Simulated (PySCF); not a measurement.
# C6H9BrF2 at 2 levels of theory: results, times and hardware

C6H9BrF2 (SMILES CC1C(F)(Br)C1(C)CF) has 18 atoms, and is taken here as neutral and with spin multiplicity 1. A run at the B3LYP/def2-SVP level (189 basis functions) took 14 s in PySCF, on 1 thread of an Intel Xeon 6975P-C (Granite Rapids).

Neighbour distances: C–Br 1.93 Å, C–F 1.35 to 1.37 Å, C–C 1.50 to 1.52 Å, C–H 1.08 to 1.10 Å. NMR calculation, computed with PySCF 2.14.0 (with in-house routines). Settings: 6-31G* (162 functions); density fitting. B97-2 took 22 s on 1 thread of an Intel Xeon 6975P-C (Granite Rapids). Result: mean C shielding 148.5 ppm, mean H shielding 30.47 ppm, HOMO–LUMO gap 7.09 eV.

The geometry is the same as above. Single point, computed with PySCF 2.14.0 (with in-house routines). Settings: def2-SVP (189 functions); density fitting. B3LYP took 14 s on 1 thread of an Intel Xeon 6975P-C (Granite Rapids). Result: energy −3007.24637 hartree, HOMO–LUMO gap 7.11 eV, dipole 2.93 D.

Times are wall-clock times, each measured once on a shared host, where other jobs can slow it. Results belong to these settings; their convergence is not shown here.
